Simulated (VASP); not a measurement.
# Timings for In2Bi: PBE, r²SCAN and more

The system is a crystal of composition In2Bi. A run at the r²SCAN level (3 atoms, 5×5×7 k mesh) needed 3.6 min in VASP, with 1 MPI rank on an Intel Xeon Platinum 8481C (Sapphire Rapids). Every run below took under five minutes.

Cell: 3 atoms, space group P6/mmm, edges of 5.612, 5.612 and 3.308 Å, angles of 90°, 90° and 120°, 30.08 Å³ per atom. Single points with forces and stress, computed with VASP 6.6.1. Settings: no spin polarisation.

| Method | Basis | k mesh | Gap (eV) | Pressure (GPa) | Wall time | Hardware | Notes |
| --- | --- | --- | --- | --- | --- | --- | --- |
| PBE | PAW (Bi_d, In_d), 520 eV | 6×6×8 | none | −0.3 | 40 s | 1 MPI rank, AMD EPYC 9R45 (Zen 5) |  |
| PBEsol | PAW (Bi_d, In_d), 520 eV | 7×7×10 | none | −2.8 | 59 s | 1 MPI rank, AMD EPYC 9R45 (Zen 5) | also fields on a grid |
| r²SCAN | PAW (Bi_d, In_d), 550 eV | 5×5×7 | none | −1.6 | 3.6 min | 1 MPI rank, Intel Xeon Platinum 8481C (Sapphire Rapids) | also fields on a grid |

No ratio to PBE is drawn for r²SCAN, since the runs differ in hardware and settings. The time of r²SCAN includes a first step with PBE, which took 42 s.

Each step of the r²SCAN run was launched with `mpirun -np 1 vasp_std > vasp.out`.

Times are wall-clock times, each measured once on a shared host, where other jobs can slow it. Results belong to these settings; their convergence is not shown here.
